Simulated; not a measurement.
# What HF and r²SCAN cost for CH4Si2

CH4Si2 has 7 atoms, and is taken here with a charge of +1 and with spin multiplicity 2. A run at the r²SCAN-D4/def2-SVP level (70 basis functions) finished in 1.1 s, on 2 threads of an Intel Xeon 6975P-C (Granite Rapids). Every run below took under ten seconds.

Neighbour distances: Si–C 1.90 to 1.93 Å, Si–H 1.45 Å, C–H 1.09 Å. Single points, run with an electronic-structure code. Settings: unrestricted. Each run used 2 threads of an Intel Xeon 6975P-C (Granite Rapids).
- r²SCAN-D4 (def2-SVP, 70 functions; no search from other starts): 1.1 s; energy −618.82953 hartree
- HF (STO-3G, 27 functions): 0.14 s; energy −610.67788 hartree

No ratio is drawn from the two times, since the runs differ in settings.

The r²SCAN-D4/def2-SVP run was launched with `dft run input.yaml --threads 2 --pin off --max-ram 4350MiB --events-out events.jsonl --progress --plain --runs-dir runs`.

Each time is the wall time of a single run on a shared host, where other jobs can slow it. The program was a development build of December 2026, and later builds may differ in speed. Unless noted, its times include a search for a lower state from other starts. The results hold for the settings shown, and need not be converged.
